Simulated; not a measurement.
# How long does CCSD(T) take for CH4GeN2S?

CH4GeN2S has 9 atoms, and is taken here as neutral and with spin multiplicity 1. A run at the CCSD(T)/def2-TZVPP level (239 basis functions) took 3.2 min, on 4 threads of an Arm Neoverse V1.

Neighbour distances include: Ge–S 2.26 Å, Ge–N 1.85 Å, Ge–C 2.34 Å, C–S 1.80 Å. Single points, computed with an electronic-structure code. Hardware for each run: 4 threads of an Arm Neoverse V1.

| Method | Basis | Energy (hartree) | Correlation energy (hartree) | HOMO–LUMO gap (eV) | Dipole (D) | Wall time | Notes |
| --- | --- | --- | --- | --- | --- | --- | --- |
| BLYP-D4 | def2-TZVPP (239 functions) | −2625.32096 | – | 4.08 | – | 2.4 s |  |
| revPBE-D4 | def2-TZVPP (239 functions) | −2625.04963 | – | 4.20 | – | 2.2 s |  |
| B97M-V | def2-TZVPP (239 functions) | −2624.79292 | – | 4.70 | – | 8.5 s |  |
| r²SCAN-D4 | def2-TZVPP (239 functions) | −2625.18294 | – | 4.64 | 1.08 | 5.5 s | also forces |
| CAM-B3LYP-D4 | def2-TZVPP (239 functions) | −2625.36107 | – | 8.56 | – | 4.3 s |  |
| HSE06-D4 | def2-TZVPP (239 functions) | −2624.71887 | – | 5.48 | – | 4.0 s |  |
| PBE0-D4 | def2-TZVPP (239 functions) | −2624.73343 | – | 6.25 | – | 3.5 s |  |
| B2PLYP | def2-TZVPP (239 functions) | −2624.68254 | – | – | – | 6.5 s | 17 frozen orbitals |
| MP2 | def2-QZVPP (450 functions) | −2623.43708 | −1.30558 | – | – | 24 s | 17 frozen orbitals |
| RPA@PBE | def2-TZVPP (239 functions) | −2623.54757 | −1.55392 | – | – | 6.0 s | 17 frozen orbitals |
| CCSD(T) | def2-TZVPP (239 functions) | −2623.12912 | −1.05742 | – | – | 3.2 min | 17 frozen orbitals |

At the same numerical settings on the same kind of machine, B2PLYP/def2-TZVPP took about 2.8 times as long as BLYP-D4/def2-TZVPP, RPA@PBE/def2-TZVPP about 2.5 times and CCSD(T)/def2-TZVPP about 82 times. No ratio to BLYP-D4/def2-TZVPP is drawn for r²SCAN-D4/def2-TZVPP or MP2/def2-QZVPP, since the runs differ in settings.

The CCSD(T)/def2-TZVPP run was launched with `dft run in.yaml --threads 4 --pin off --events-out ev --progress --plain --max-ram 10444MiB`.

Times are wall-clock times, each measured once on a shared host, where other jobs can slow it. The times of the program are those of a development build of December 2026. Unless noted, its times include a search for a lower state from other starts. The results hold for the settings shown, and need not be converged.
